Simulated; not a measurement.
# The cost of calculations on C2H4BrNSi

C2H4BrNSi (SMILES C[Si]1(Br)C=N1) has 9 atoms, and is taken here as neutral and with spin multiplicity 1. A run at the CCSD(T)/def2-TZVPP level (239 basis functions) finished in 3.3 min, on 4 threads of an Arm Neoverse V1.

Neighbour distances include: Si–Br 2.21 Å, Si–N 1.77 Å, Si–C 1.76 to 1.85 Å, C–N 1.29 Å. Single points, run with an electronic-structure code. Hardware for each run: 4 threads of an Arm Neoverse V1.

| Method | Basis | Energy (hartree) | Correlation energy (hartree) | HOMO–LUMO gap (eV) | Dipole (D) | Wall time | Notes |
| --- | --- | --- | --- | --- | --- | --- | --- |
| LDA | def2-TZVPP (239 functions) | −2991.20182 | – | 3.19 | – | 2.2 s |  |
| revPBE-D4 | def2-TZVPP (239 functions) | −2996.79607 | – | 3.36 | – | 3.0 s |  |
| B97M-V | def2-TZVPP (239 functions) | −2996.55142 | – | 3.97 | – | 12 s |  |
| r²SCAN-D4 | def2-TZVPP (239 functions) | −2996.97634 | – | 3.75 | 2.47 | 5.5 s | also forces |
| HSE06-D4 | def2-TZVPP (239 functions) | −2996.51044 | – | 4.94 | – | 5.5 s |  |
| PBE0-D4 | def2-TZVPP (239 functions) | −2996.52006 | – | 5.73 | – | 4.7 s |  |
| r²SCAN0-D4 | def2-TZVPP (239 functions) | −2996.95368 | – | 5.99 | – | 8.0 s |  |
| PBE-QIDH | def2-TZVPP (239 functions) | −2996.09702 | – | – | – | 8.0 s | 17 frozen orbitals |
| MP2 | def2-QZVPP (450 functions) | −2995.27094 | −1.27274 | – | – | 29 s | 17 frozen orbitals |
| RPA@PBE | def2-TZVPP (239 functions) | −2995.31588 | −1.44206 | – | – | 5.5 s | 17 frozen orbitals |
| CCSD(T) | def2-TZVPP (239 functions) | −2994.91503 | −0.98136 | – | – | 3.3 min | 17 frozen orbitals |

On like hardware and at like settings, PBE-QIDH/def2-TZVPP took about 3.7 times as long as LDA/def2-TZVPP, RPA@PBE/def2-TZVPP about 2.6 times and CCSD(T)/def2-TZVPP about 92 times. No ratio to LDA/def2-TZVPP is drawn for r²SCAN-D4/def2-TZVPP or MP2/def2-QZVPP, since the runs differ in settings.

The CCSD(T)/def2-TZVPP run was launched with `dft run in.yaml --threads 4 --pin off --events-out ev --progress --plain --max-ram 10444MiB`.

Each time is the wall time of a single run on a shared host, where other jobs can slow it. The program was a development build of December 2026, and later builds may differ in speed. Unless noted, its times include a search for a lower state from other starts. Results belong to these settings; their convergence is not shown here.
